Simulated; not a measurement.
How long does CCSD(T) take for CBGeO?

CBGeO (SMILES O=C=[B-]=[Ge]) has 4 atoms, and is taken here with a charge of −1 and with spin multiplicity 1. A run at the CCSD(T)/def2-SVPD level (101 basis functions) took 32 s, on 1 thread of an Intel Xeon at 2.5 GHz (Skylake/Cascade Lake). Every run below took under a minute.

Neighbour distances: B–Ge 1.86 Å, C–O 1.19 Å, B–C 1.41 Å. Single points, computed with an electronic-structure code. Each run used 1 thread of an Intel Xeon at 2.5 GHz (Skylake/Cascade Lake).

Method   Basis                        Energy (hartree)  Correlation energy (hartree)  HOMO–LUMO gap (eV)  Wall time  Notes
PBE0     def2-TZVPD (168 functions)   −2214.80489       –                             3.40                12 s       also forces
MP2      def2-TZVPPD (168 functions)  −2213.52233       −0.74880                      –                   29 s       12 frozen orbitals
CCSD(T)  def2-SVPD (101 functions)    −2213.03521       −0.68349                      –                   32 s       12 frozen orbitals

No ratio to PBE0/def2-TZVPD is drawn for MP2/def2-TZVPPD or CCSD(T)/def2-SVPD, since the runs differ in settings.

Another geometry was used too. Neighbour distances: B–Ge 1.84 Å, C–O 1.24 Å, B–C 1.38 Å. Single point, computed with an electronic-structure code. Settings: def2-SVPD (101 functions); no search from other starts. r²SCAN-D4 took 5.1 s on 1 thread of an Intel Xeon at 2.5 GHz (Skylake/Cascade Lake). Result: energy −2214.73695 hartree.

The CCSD(T)/def2-SVPD run was launched with:
    dft run input.yaml --threads 1 --pin off --max-ram 2610MiB --events-out events.jsonl --progress --plain --runs-dir runs

Each time is the wall time of a single run on a host shared with other jobs, which makes it rough. The program was a development build of December 2026, and later builds may differ in speed. Unless noted, its times include a search for a lower state from other starts. Results belong to these settings; their convergence is not shown here.
